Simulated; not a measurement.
# Pb3Te3: results and run times by method

Pb3Te3 has 6 atoms, and is taken here as neutral and with spin multiplicity 1. A run at the CCSD(T)/def2-SVP level (156 basis functions) finished in 97 s, on 4 threads of an AMD EPYC 7B13 (Zen 3), building on an earlier run. Every run below took under five minutes.

Neighbour distances: Pb–Te 2.80 to 3.12 Å. Single points, computed with an electronic-structure code. Settings: no search from other starts; core potential; started from an earlier run. Each one ran with 4 threads of an AMD EPYC 7B13 (Zen 3).
- PBE-D4 (def2-TZVP, 300 functions; also forces): 6.0 s; energy −1383.11143 hartree, HOMO–LUMO gap 1.78 eV, dipole 2.74 D
- B97M-V (def2-TZVP, 300 functions): 18 s; energy −1382.94826 hartree, HOMO–LUMO gap 1.93 eV
- r²SCAN-D4 (def2-TZVP, 300 functions): 9.5 s; energy −1383.59689 hartree, HOMO–LUMO gap 2.00 eV
- HF (def2-TZVP, 300 functions): 17 s; energy −1376.78354 hartree, HOMO–LUMO gap 6.95 eV
- PBE0-D4 (def2-TZVP, 300 functions): 15 s; energy −1383.05574 hartree, HOMO–LUMO gap 3.08 eV
- CCSD(T) (def2-SVP, 156 functions; 24 frozen orbitals): 97 s; energy −1377.43709 hartree, correlation energy −0.69578 hartree

No ratio to PBE-D4/def2-TZVP is drawn for the higher levels, since the runs differ in settings.

The CCSD(T)/def2-SVP run was launched with `dft run in.yaml --threads 4 --pin off --events-out ev --progress --plain --max-ram 4787MiB`.

Each time is the wall time of a single run on a host shared with other jobs, which makes it rough. The times of the program are those of a development build of December 2026. Results belong to these settings; their convergence is not shown here.
